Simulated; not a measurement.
# AlSi2H4OCl at 2 levels of theory: results, times and hardware

AlSi2H4OCl has 9 atoms, and is taken here as neutral and with spin multiplicity 1. A run at the r²SCAN-D4/def2-SVP level (106 basis functions) finished in 2.9 s, on 2 threads of an Arm Neoverse V1. Every run below took under ten seconds.

Neighbour distances include: Al–Cl 2.02 Å, Si–Si 2.30 Å, Si–O 1.65 Å, Al–O 1.67 Å. Single points, run with an electronic-structure code. Hardware for each run: 2 threads of an Arm Neoverse V1.

| Method | Basis | Energy (hartree) | Wall time | Notes |
| --- | --- | --- | --- | --- |
| r²SCAN-D4 | def2-SVP (106 functions) | −1358.72903 | 2.9 s | no search from other starts |
| HF | STO-3G (45 functions) | −1341.08933 | 0.24 s |  |

No cost ratio is given, since the runs differ in settings.

The r²SCAN-D4/def2-SVP run was launched with `dft run input.yaml --threads 2 --pin off --max-ram 4350MiB --events-out events.jsonl --progress --plain --runs-dir runs`.

Each time is the wall time of a single run on a shared host, where other jobs can slow it. The times of the program are those of a development build of December 2026. Unless noted, its times include a search for a lower state from other starts. Results belong to these settings; their convergence is not shown here.
